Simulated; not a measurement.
# The cost of calculations on C4HO

C4HO (SMILES C#CC#C[O-]) has 6 atoms, and is taken here with a charge of −1 and with spin multiplicity 3, which need not be its ground state. A run at the PBE0/def2-TZVPD level (196 basis functions) took 2.8 min, on 2 threads of an Arm Neoverse V1.

Neighbour distances: C–O 1.22 Å, C–C 1.24 to 1.35 Å, C–H 1.07 Å. Single point, run with an electronic-structure code. Settings: def2-TZVPD (196 functions); unrestricted. PBE0 took 2.8 min on 2 threads of an Arm Neoverse V1. Result: energy −227.87991 hartree.

Another geometry was used too. Neighbour distances: C–O 1.22 Å, C–C 1.22 to 1.34 Å, C–H 1.05 Å. Single point, run with an electronic-structure code. Settings: def2-SVPD (111 functions); unrestricted; no search from other starts. r²SCAN-D4 took 29 s on 2 threads of an Arm Neoverse V1. Result: energy −227.76507 hartree.

The PBE0/def2-TZVPD run was launched with `dft run input.yaml --threads 2 --pin off --max-ram 4350MiB --events-out events.jsonl --progress --plain --runs-dir runs`.

Each time is the wall time of a single run on a host shared with other jobs, which makes it rough. The program was a development build of December 2026, and later builds may differ in speed. Unless noted, its times include a search for a lower state from other starts. Results belong to these settings; their convergence is not shown here.
